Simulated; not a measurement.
# How long does r²SCAN take for Pt2Al?

The system is a crystal of composition Pt2Al. A relaxation of cell and atoms at the r²SCAN level (12 atoms, 8×10×6 k mesh) needed 9.5 min, on 1 thread of a virtual AMD Turin (Zen 5). Every run below took under ten minutes.

Starting cell: 12 atoms, space group Pnma, edges of 5.413, 4.077 and 7.944 Å, angles of 90°, 14.61 Å³ per atom. Relaxations of cell and atoms, run with an electronic-structure code. Settings: no spin polarisation.

| Method | Basis | k mesh | Relaxed volume (Å³/atom) | Gap (eV) | Wall time | Hardware |
| --- | --- | --- | --- | --- | --- | --- |
| PBE | PAW, 420 eV | 4×4×2 | 14.94 | none | 28 s | 4 threads, Arm Neoverse V1 |
| r²SCAN | PAW, 500 eV | 8×10×6 | 14.59 | none | 9.5 min | 1 thread, virtual AMD Turin (Zen 5) |

No cost ratio is given, since the runs differ in hardware and settings.

The r²SCAN run was launched with `dft run input.yaml --threads 1 --pin off --max-ram 3072MiB --backend cpu --events-out ev --progress --plain --runs-dir out`.

Times are wall-clock times, each measured once on a host shared with other jobs, which makes it rough. The times of the program are those of a development build of December 2026. Results belong to these settings; their convergence is not shown here.
